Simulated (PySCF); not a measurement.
# What PBE and PBE0 cost for C2H6BF3OSi

C2H6BF3OSi (SMILES FC(F)(F)OBC[SiH3]) has 14 atoms, and is taken here as neutral and with spin multiplicity 1. An NMR calculation at the PBE0/pcSseg-1 level (173 basis functions) took 22 s in PySCF, on 1 thread of an Arm Neoverse V2. Every run below took under a minute.

Neighbour distances include: Si–C 1.90 Å, C–F 1.32 to 1.33 Å, C–O 1.35 Å, B–O 1.38 Å. NMR calculations, computed with PySCF 2.14.0 (with in-house routines). Settings: pcSseg-1 (173 functions); density fitting. Each run used 1 thread of an Arm Neoverse V2.

| Method | Mean C shielding (ppm) | Mean H shielding (ppm) | HOMO–LUMO gap (eV) | Wall time | Notes |
| --- | --- | --- | --- | --- | --- |
| PBE | 109.3 | 27.86 | 5.87 | 28 s |  |
| PBE0 | 117.0 | 27.99 | 8.25 | 22 s | continuum solvent, cyclohexane |

No ratio is drawn from the two times, since the runs differ in settings.

Times are wall-clock times, each measured once on a shared host, where other jobs can slow it. Results belong to these settings; their convergence is not shown here.
